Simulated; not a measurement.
# Al2BNF: results and run times by method

Al2BNF (SMILES [F][Al]1[N]2[B][Al]21) has 5 atoms, and is taken here as neutral and with spin multiplicity 2. A run at the r²SCAN-D4/def2-SVP level (78 basis functions) took 8.4 s, on 1 thread of an Arm Neoverse N1. Every run below took under ten seconds.

Neighbour distances include: Al–Al 2.55 Å, Al–F 1.67 Å, Al–N 1.84 to 2.16 Å, Al–B 2.04 Å. Single points, computed with an electronic-structure code. Settings: unrestricted. Each one ran with 1 thread of an Arm Neoverse N1.

| Method | Basis | Energy (hartree) | Wall time | Notes |
| --- | --- | --- | --- | --- |
| r²SCAN-D4 | def2-SVP (78 functions) | −663.90362 | 8.4 s | no search from other starts |
| HF | STO-3G (33 functions) | −654.10107 | 1.6 s |  |

No ratio is drawn from the two times, since the runs differ in settings. ⟨S²⟩ of the unrestricted determinant reaches 1.11, against 0.75 for a pure spin state.

The r²SCAN-D4/def2-SVP run was launched with `dft run input.yaml --threads 1 --pin off --max-ram 2610MiB --events-out events.jsonl --progress --plain --runs-dir runs`.

Each time is the wall time of a single run on a shared host, where other jobs can slow it. The times of the program are those of a development build of December 2026. Unless noted, its times include a search for a lower state from other starts. The results hold for the settings shown, and need not be converged.
